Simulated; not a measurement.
# How long does HSE06 take for Cs8Pb8I9Br15?

The system is a periodic cell of composition Cs8Pb8I9Br15. A run at the HSE06 level (40 atoms, 1×1×1 shifted k mesh) needed 30 s, on one NVIDIA GB300 GPU and 8 threads of an Arm Neoverse V2. Every run below took under a minute.

Cell: 40 atoms, space group P1, edges of 11.867 Å, angles of 90°, 41.78 Å³ per atom. Single point with forces, populations and analysis of states, computed with an electronic-structure code. Settings: plane waves to 420 eV with PAW; a 1×1×1 shifted k mesh; no spin polarisation; symmetry off. HSE06 took 30 s on one NVIDIA GB300 GPU and 8 threads of an Arm Neoverse V2. Result: gap 3.63 eV, largest force 0.038 eV/Å.

Starting cell: 40 atoms, space group P1, edges of 12.047 Å, angles of 90°, 43.71 Å³ per atom. Relaxation of the atoms and part of the cell, computed with an electronic-structure code. Further output: populations. Settings: plane waves to 420 eV with PAW; a 1×1×1 shifted k mesh; no spin polarisation; symmetry off. PBEsol took 39 s on one NVIDIA GB300 GPU and 8 threads of an Arm Neoverse V2. Result: relaxed volume 41.78 Å³/atom, gap 2.81 eV.

The HSE06 run was launched with `dft run in.yaml --threads 8 --pin off --max-ram 118750MiB --runs-dir r --events-out ev --progress --plain --backend cuda --devices 0,`.

Times are wall-clock times, each measured once on a host shared with other jobs, which makes it rough. Other jobs may have used the GPU too. The times of the program are those of a development build of December 2026. Gaps are read on the k mesh, which can miss the band edges. Results belong to these settings; their convergence is not shown here.
